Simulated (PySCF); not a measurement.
# C4H7ClO2: results and run times by method

C4H7ClO2 (SMILES COC(=O)CCCl) has 14 atoms, and is taken here as neutral and with spin multiplicity 1. A TDDFT calculation at the PBE0/def2-SVPD level (209 basis functions) finished in 34 s in PySCF, on 1 thread of an Arm Neoverse V1. Every run below took under a minute.

Neighbour distances: C–Cl 1.78 Å, C–O 1.20 to 1.42 Å, C–C 1.52 Å, C–H 1.09 Å. TDDFT calculations with polarisability, computed with PySCF 2.14.0 (with in-house routines). Settings: density fitting. Each one ran with 1 thread of an Arm Neoverse V1.
- KT2 (6-311G**, 176 functions; 6 singlets and 2 triplets; continuum solvent, water): 17 s; lowest singlet excitation 6.03 eV, HOMO–LUMO gap 5.93 eV
- PBE0 (def2-SVPD, 209 functions; 6 singlets and 2 triplets; also fields on a grid): 34 s; lowest singlet excitation 6.02 eV, HOMO–LUMO gap 8.28 eV

No ratio is drawn from the two times, since the runs differ in settings.

Each time is the wall time of a single run on a shared host, where other jobs can slow it. Results belong to these settings; their convergence is not shown here.
